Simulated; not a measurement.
# What PBE and r²SCAN cost for Ca3P2

The system is a crystal of composition Ca3P2. A run at the r²SCAN level (15 atoms, 6×6×6 k mesh) needed 86 s, on 1 thread of an Intel Xeon 6975P-C (Granite Rapids). Every run below took under five minutes.

Starting cell: 15 atoms, space group P312, edges of 8.442, 8.442 and 6.352 Å, angles of 90°, 90° and 120°, 26.14 Å³ per atom. Relaxation of cell and atoms, run with an electronic-structure code. Settings: plane waves to 420 eV with PAW; a 6×6×6 k mesh; no spin polarisation. PBE took 4.1 min on 1 thread of an Intel Xeon 6975P-C (Granite Rapids). Result: relaxed volume 26.00 Å³/atom, gap 0.29 eV.

Another cell: 15 atoms, space group P312, edges of 8.447, 8.447 and 6.311 Å, angles of 90°, 90° and 120°, 26.00 Å³ per atom. Single point with forces and stress, computed with an electronic-structure code. Settings: plane waves to 500 eV with PAW; a 6×6×6 k mesh; no spin polarisation. r²SCAN took 86 s on 1 thread of an Intel Xeon 6975P-C (Granite Rapids). Result: gap 0.57 eV, pressure −0.3 GPa, largest force 0.038 eV/Å.

The r²SCAN run was launched with `dft run input.yaml --threads 1 --pin off --max-ram 2560MiB --backend cpu --events-out ev --progress --plain --runs-dir out`.

Times are wall-clock times, each measured once on a shared host, where other jobs can slow it. The times of the program are those of a development build of December 2026. Gaps are read on the k mesh, which can miss the band edges. Results belong to these settings; their convergence is not shown here.
